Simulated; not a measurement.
# C5H9FS2 at 3 levels of theory: results, times and hardware

C5H9FS2 (SMILES FC1CSCCSC1) has 17 atoms, and is taken here as neutral and with spin multiplicity 1. A run at the CCSD(T)/def2-SVP level (165 basis functions) needed 71 s, on 4 threads of an Arm Neoverse V1. Every run below took under five minutes.

Neighbour distances: C–S 1.83 Å, C–F 1.40 Å, C–C 1.53 Å, C–H 1.11 to 1.12 Å. Single points, run with an electronic-structure code. Hardware for each run: 4 threads of an Arm Neoverse V1.
- MP2 (def2-TZVPP, 396 functions; 16 frozen orbitals): 16 s; energy −1090.65914 hartree, correlation energy −1.45177 hartree
- CCSD(T) (def2-SVP, 165 functions; 16 frozen orbitals): 71 s; energy −1089.85614 hartree, correlation energy −1.26545 hartree

No cost ratio is given, since the runs differ in settings.

Another geometry was used too. Neighbour distances: C–S 1.82 to 1.83 Å, C–F 1.38 Å, C–C 1.52 to 1.53 Å, C–H 1.09 to 1.10 Å. Single point, run with an electronic-structure code. Settings: def2-SVP (165 functions); no search from other starts. r²SCAN-D4 took 3.0 s on 4 threads of an Arm Neoverse V1. Result: energy −1091.49284 hartree.

The CCSD(T)/def2-SVP run was launched with `dft run input.yaml --threads 4 --pin off --max-ram 7830MiB --events-out events.jsonl --progress --plain --runs-dir runs`.

Each time is the wall time of a single run on a host shared with other jobs, which makes it rough. The program was a development build of December 2026, and later builds may differ in speed. Unless noted, its times include a search for a lower state from other starts. Results belong to these settings; their convergence is not shown here.
